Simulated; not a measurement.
# What CAM-B3LYP and r²SCANh cost for C2H8SSi

C2H8SSi (SMILES CC[SiH2]S) has 12 atoms, and is taken here as neutral and with spin multiplicity 3, which need not be its ground state. A run at the r²SCANh/aug-cc-pVDZ level (172 basis functions) finished in 28 s, on 4 threads of an Intel Xeon Platinum 8259CL (Cascade Lake). Every run below took under a minute.

Neighbour distances include: Si–S 2.14 Å, Si–C 1.87 Å, C–C 1.53 Å, S–H 1.34 Å. Single points, computed with an electronic-structure code. Settings: unrestricted. Hardware for each run: 4 threads of an Intel Xeon Platinum 8259CL (Cascade Lake).

| Method | Basis | Energy (hartree) | Dipole (D) | Wall time | Notes |
| --- | --- | --- | --- | --- | --- |
| CAM-B3LYP | 6-31G* (80 functions) | −769.97109 | 2.28 | 4.3 s | scalar-relativistic; also forces |
| r²SCANh | aug-cc-pVDZ (172 functions) | −768.43843 | – | 28 s |  |

No cost ratio is given, since the runs differ in settings.

The r²SCANh/aug-cc-pVDZ run was launched with `dft run in.yaml --threads 4 --pin off --events-out ev --progress --plain --max-ram 10444MiB`.

Times are wall-clock times, each measured once on a host shared with other jobs, which makes it rough. The times of the program are those of a development build of December 2026. Unless noted, its times include a search for a lower state from other starts. The results hold for the settings shown, and need not be converged.
